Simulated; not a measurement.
# The cost of calculations on CClF2NSn

CClF2NSn (SMILES N#[C][Sn]([F])([F])[Cl]) has 6 atoms, and is taken here as neutral and with spin multiplicity 1. A run at the CCSD(T)/def2-TZVPP level (216 basis functions) finished in 93 s, on 4 threads of an Intel Xeon at 2.8 GHz. Every run below took under five minutes.

Neighbour distances: Sn–Cl 2.26 Å, Sn–F 1.88 Å, Sn–C 2.08 Å, C–N 1.15 Å. Single points, run with an electronic-structure code. Settings: core potential. Each run used 4 threads of an Intel Xeon at 2.8 GHz.

| Method | Basis | Energy (hartree) | Correlation energy (hartree) | HOMO–LUMO gap (eV) | Dipole (D) | Wall time | Notes |
| --- | --- | --- | --- | --- | --- | --- | --- |
| LDA | def2-TZVPP (216 functions) | −963.39442 | – | 4.90 | – | 0.90 s |  |
| revPBE-D4 | def2-TZVPP (216 functions) | −967.15167 | – | 5.17 | – | 1.4 s |  |
| B97M-V | def2-TZVPP (216 functions) | −967.07595 | – | 5.86 | – | 4.1 s |  |
| r²SCAN-D4 | def2-TZVPP (216 functions) | −967.19083 | – | 5.72 | 1.69 | 2.9 s | also forces |
| HF | def2-TZVPP (216 functions) | −964.28249 | – | – | 1.86 | 2.5 s | also forces |
| HSE06-D4 | def2-TZVPP (216 functions) | −966.80490 | – | 6.82 | – | 2.4 s |  |
| LC-ωPBE | def2-TZVPP (216 functions) | −966.99814 | – | 12.89 | – | 1.8 s |  |
| PBE0-D4 | def2-TZVPP (216 functions) | −966.82667 | – | 7.61 | – | 2.3 s |  |
| B2PLYP | def2-TZVPP (216 functions) | −966.76590 | – | – | – | 3.9 s | 13 frozen orbitals |
| MP2 | def2-QZVPP (380 functions) | −965.94377 | −1.63116 | – | – | 11 s | 13 frozen orbitals |
| RPA@PBE | def2-TZVPP (216 functions) | −966.16295 | −1.96776 | – | – | 3.5 s | 13 frozen orbitals |
| CCSD(T) | def2-TZVPP (216 functions) | −965.66456 | −1.38206 | – | – | 93 s | 13 frozen orbitals |

At the same numerical settings on the same kind of machine, B2PLYP/def2-TZVPP took about 2.9 times as long as revPBE-D4/def2-TZVPP, RPA@PBE/def2-TZVPP about 2.6 times and CCSD(T)/def2-TZVPP about 69 times. No ratio to revPBE-D4/def2-TZVPP is drawn for r²SCAN-D4/def2-TZVPP or MP2/def2-QZVPP, since the runs differ in settings.

The CCSD(T)/def2-TZVPP run was launched with `dft run in.yaml --threads 4 --pin off --events-out ev --progress --plain --max-ram 10444MiB`.

Each time is the wall time of a single run on a shared host, where other jobs can slow it. The program was a development build of December 2026, and later builds may differ in speed. Unless noted, its times include a search for a lower state from other starts. The results hold for the settings shown, and need not be converged.
